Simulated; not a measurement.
# Timings for GaBiSe3: PBE and r²SCAN

The system is a crystal of composition GaBiSe3. A run at the r²SCAN level (5 atoms, 8×6×6 k mesh) took 2.2 min, on 1 thread of an Intel Xeon at 2.7 GHz. Every run below took under five minutes.

Cell: 5 atoms, space group Pm, edges of 4.090, 6.434 and 6.440 Å, angles of 101.1°, 90° and 90°, 33.26 Å³ per atom. Single points, computed with an electronic-structure code. Settings: an 8×6×6 k mesh; no spin polarisation. Each run used 1 thread of an Intel Xeon at 2.7 GHz.

| Method | Basis | Gap (eV) | Pressure (GPa) | Largest force (eV/Å) | Wall time | Notes |
| --- | --- | --- | --- | --- | --- | --- |
| PBE | PAW, 420 eV | 1.20 | – | – | 4.0 min | started from an earlier run; also bands on a path |
| r²SCAN | PAW, 500 eV | 1.53 | −1.4 | 0.289 | 2.2 min | also forces and stress |

No ratio is drawn from the two times, since the runs differ in settings.

The r²SCAN run was launched with `dft run input.yaml --threads 1 --pin off --max-ram 2560MiB --backend cpu --events-out ev --progress --plain --runs-dir out`.

Times are wall-clock times, each measured once on a host shared with other jobs, which makes it rough. The program was a development build of December 2026, and later builds may differ in speed. Gaps are read on the k mesh, which can miss the band edges. Results belong to these settings; their convergence is not shown here.
